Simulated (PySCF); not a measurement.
# Timings for C3H8O2Si2: PBE0 and B3LYP

C3H8O2Si2 has 15 atoms, and is taken here as neutral and with spin multiplicity 1. A TDDFT calculation at the B3LYP/def2-SVPD level (218 basis functions) finished in 86 s in PySCF, on 1 thread of an Arm Neoverse N1. Every run below took under five minutes.

Neighbour distances include: Si–Si 2.76 Å, Si–C 1.92 to 1.94 Å, C–O 1.21 to 1.35 Å, C–C 1.46 Å. TDDFT calculation with polarisability and fields on a grid, computed with PySCF 2.14.0 (with in-house routines). Settings: def2-SVPD (218 functions); density fitting. B3LYP (8 singlets and 3 triplets) took 86 s on 1 thread of an Arm Neoverse N1. Result: lowest singlet excitation 5.82 eV, HOMO–LUMO gap 7.08 eV.

The geometry is the same as above. NMR calculation with field gradients, run with PySCF 2.14.0 (with in-house routines). Settings: pcSseg-1 (173 functions); density fitting. PBE0 took 45 s on 1 thread of an Arm Neoverse N1. Result: mean C shielding 120.1 ppm, mean H shielding 28.01 ppm, HOMO–LUMO gap 7.54 eV.

Times are wall-clock times, each measured once on a host shared with other jobs, which makes it rough. The results hold for the settings shown, and need not be converged.
